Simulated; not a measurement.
How long does HSE06 take for Sr8Hf8O23?

The system is a supercell of composition Sr8Hf8O23 with a charge of −1 per cell. A run at the HSE06 level (39 atoms, 1×1×1 shifted k mesh) finished in 16 s, on one NVIDIA GB200 GPU and 8 threads of an Arm Neoverse V2. Every run below took under a minute.

Cell: 39 atoms, edges of 8.211 Å, angles of 90°, 14.20 Å³ per atom. Single point with forces, populations and analysis of states, run with an electronic-structure code. Settings: plane waves to 420 eV with PAW; a 1×1×1 shifted k mesh; spin-polarised; symmetry off. HSE06 took 16 s on one NVIDIA GB200 GPU and 8 threads of an Arm Neoverse V2. Result: gap 0.74 eV, largest force 0.478 eV/Å, net moment 1.00 μB.

At one k point in this cell, the results of HSE06 may be off.

Starting cell: 39 atoms, edges of 8.211 Å, angles of 90°, 14.20 Å³ per atom. Its atoms' positions may differ from those above. Relaxation of the atoms, computed with an electronic-structure code. Further output: populations. Settings: plane waves to 420 eV with PAW; a 1×1×1 shifted k mesh; spin-polarised; symmetry off. PBEsol took 11 s on one NVIDIA GB200 GPU and 8 threads of an Arm Neoverse V2. Result: gap 0.18 eV, net moment 1.00 μB.

The HSE06 run was launched with:
    dft run in.yaml --threads 8 --pin off --max-ram 118750MiB --runs-dir r --events-out ev --progress --plain --backend cuda --devices 0, --max-vram 170GiB

Each time is the wall time of a single run on a host shared with other jobs, which makes it rough. Other jobs may have used the GPU too. The program was a development build of December 2026, and later builds may differ in speed. With spin, its times can include a search for a lower state. Gaps lie between the cell's highest filled and lowest empty level on the k mesh. The 1×1×1 mesh is coarse, and a denser one would cost more. Results belong to these settings; their convergence is not shown here.
